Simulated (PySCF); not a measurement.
# How long does TPSSh take for LaN2H6?

LaN2H6 has 9 atoms, and is taken here with a charge of +3 and with spin multiplicity 1. A run at the TPSSh level (91 basis functions) finished in 7.3 s in PySCF, on 2 threads of an Arm Neoverse V1, building on an earlier run. Every run below took under ten seconds.

Neighbour distances: La–N 2.52 Å, N–H 1.04 Å. Single points with forces, computed with PySCF 2.14.0. Settings: La lcecp-1-SVP with ECP46, N def2-SVP, H def2-SVP (91 functions); density fitting; started from an earlier run. Hardware for each run: 2 threads of an Arm Neoverse V1.
- BP86: 5.0 s; energy −143.56028 hartree, HOMO–LUMO gap 5.21 eV
- M06-L: 7.2 s; energy −143.50010 hartree, HOMO–LUMO gap 5.91 eV
- TPSS: 7.7 s; energy −143.53008 hartree, HOMO–LUMO gap 5.40 eV
- TPSSh: 7.3 s; energy −143.51372 hartree, HOMO–LUMO gap 6.31 eV

No ratio to BP86 is drawn for M06-L, TPSS or TPSSh, because of a start from an earlier run.

The TPSSh run was launched with `OMP_NUM_THREADS=2 python run.py`.

Each time is the wall time of a single run on a shared host, where other jobs can slow it. Results belong to these settings; their convergence is not shown here.
